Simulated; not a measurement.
What PBEsol and r²SCAN cost for Zn2SbN3

The system is a crystal of composition Zn2SbN3. A relaxation of cell and atoms at the r²SCAN+rVV10 level (6 atoms, 8×8×8 k mesh) finished in 60 s, on 2 threads of an AMD EPYC 9R45 (Zen 5). Every run below took under five minutes.

Starting cell: 6 atoms, space group Imm2, edges of 5.737 Å, angles of 146.4°, 59.7° and 132.2°, 12.79 Å³ per atom. Relaxation of cell and atoms, computed with an electronic-structure code. Settings: plane waves to 500 eV with PAW; an 8×8×8 k mesh; no spin polarisation. r²SCAN+rVV10 took 60 s on 2 threads of an AMD EPYC 9R45 (Zen 5). Result: relaxed volume 12.77 Å³/atom, gap 0.07 eV.

Starting cell: 6 atoms, space group Imm2, edges of 5.730 Å, angles of 146.1°, 60.4° and 131.6°, 12.96 Å³ per atom. Relaxation of cell and atoms, computed with an electronic-structure code. Settings: plane waves to 420 eV with PAW; an 8×8×8 k mesh; no spin polarisation. PBEsol took 28 s on 2 threads of an AMD EPYC 9R45 (Zen 5). Result: relaxed volume 12.79 Å³/atom, no gap.

The r²SCAN+rVV10 run was launched with:
    dft run input.yaml --threads 2 --pin off --max-ram 2211MiB --backend cpu --events-out ev --progress --plain --runs-dir out

Times are wall-clock times, each measured once on a shared host, where other jobs can slow it. The program was a development build of December 2026, and later builds may differ in speed. Gaps are read on the k mesh, which can miss the band edges. The results hold for the settings shown, and need not be converged.
